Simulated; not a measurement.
# Si127S at 2 levels of theory: results, times and hardware

The system is a supercell of composition Si127S. A run at the HSE06 level (128 atoms, 1×1×1 shifted k mesh) finished in 78 s, on one NVIDIA GB300 GPU and 8 threads of an Arm Neoverse V2. Every run below took under five minutes.

Cell: 128 atoms, edges of 15.366 Å, angles of 60°, 20.04 Å³ per atom. Single points with forces, populations and analysis of states, run with an electronic-structure code. Settings: a 1×1×1 shifted k mesh; no spin polarisation; symmetry off. Each one ran with one NVIDIA GB300 GPU and 8 threads of an Arm Neoverse V2.

| Method | Basis | Gap (eV) | Largest force (eV/Å) | Wall time |
| --- | --- | --- | --- | --- |
| r²SCAN | PAW, 500 eV | 0.43 | 0.079 | 14 s |
| HSE06 | PAW, 420 eV | – | 0.054 | 78 s |

No ratio is drawn from the two times, since the runs differ in settings. At one k point in this cell, the results of HSE06 may be off.

The HSE06 run was launched with `dft run in.yaml --threads 8 --pin off --max-ram 118750MiB --runs-dir r --events-out ev --progress --plain --backend cuda --devices 0,`.

Times are wall-clock times, each measured once on a shared host, where other jobs can slow it. Other jobs may have used the GPU too. The program was a development build of December 2026, and later builds may differ in speed. Gaps lie between the cell's highest filled and lowest empty level on the k mesh. The results hold for the settings shown, and need not be converged.
